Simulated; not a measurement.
What r²SCAN and PBE0 cost for GeSiH2F

GeSiH2F has 5 atoms, and is taken here with a charge of +1 and with spin multiplicity 3, which need not be its ground state. A run at the PBE0/def2-TZVPD level (155 basis functions) took 5.7 s, on 1 thread of an Intel Xeon 6975P-C (Granite Rapids).

Neighbour distances: Ge–Si 2.41 Å, Si–F 1.61 Å, Ge–H 1.79 Å, Si–H 1.50 Å. Single point, run with an electronic-structure code. Settings: def2-TZVPD (155 functions); unrestricted. PBE0 took 5.7 s on 1 thread of an Intel Xeon 6975P-C (Granite Rapids). Result: energy −2466.77138 hartree.

Another geometry was used too. Neighbour distances: Ge–Si 2.50 Å, Si–F 1.60 Å, Ge–H 1.61 Å, Si–H 1.47 Å. Single point, computed with an electronic-structure code. Settings: def2-SVP (74 functions); unrestricted; no search from other starts. r²SCAN-D4 took 2.0 s on 1 thread of an Intel Xeon 6975P-C (Granite Rapids). Result: energy −2466.64898 hartree.

The PBE0/def2-TZVPD run was launched with:
    dft run input.yaml --threads 1 --pin off --max-ram 2610MiB --events-out events.jsonl --progress --plain --runs-dir runs

Each time is the wall time of a single run on a shared host, where other jobs can slow it. The program was a development build of December 2026, and later builds may differ in speed. Unless noted, its times include a search for a lower state from other starts. The results hold for the settings shown, and need not be converged.
